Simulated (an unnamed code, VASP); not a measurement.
Ta4Mo4C4 at 2 levels of theory: results, times and hardware

The system is an interface cell of composition Ta4Mo4C4. A run at the r²SCAN+rVV10 level (12 atoms, 12×12×1 k mesh) took 95 min in VASP, with 1 MPI rank on an AMD EPYC (Zen 5).

Cell: 12 atoms, edges of 3.150, 3.150 and 26.530 Å, angles of 90°. Single point with forces and stress, run with VASP 6.6.1. Settings: plane waves to 580 eV with PAW (C, Mo_sv, Ta_pv); a 12×12×1 k mesh; no spin polarisation. r²SCAN+rVV10 took 95 min with 1 MPI rank on an AMD EPYC (Zen 5). Result: no gap, largest force 1.591 eV/Å.

The forces show that the atoms are well away from equilibrium. The time of r²SCAN+rVV10 includes a first step with PBE, which took 25 min.

Another structure of this composition: 12 atoms, edges of 3.165, 3.165 and 25.687 Å, angles of 90°. Single point with forces and fields on a grid, computed with the unnamed code. Settings: plane waves to 420 eV with PAW (an earlier set); a 10×10×1 k mesh; no spin polarisation; PBE-D3(BJ). Result: no gap, largest force 1.869 eV/Å.

The forces show that the atoms are well away from equilibrium.

Each step of the r²SCAN+rVV10 run was launched with:
    mpirun -np 1 vasp_std > vasp.out

Times are wall-clock times, each measured once on a shared host, where other jobs can slow it. Results belong to these settings; their convergence is not shown here.
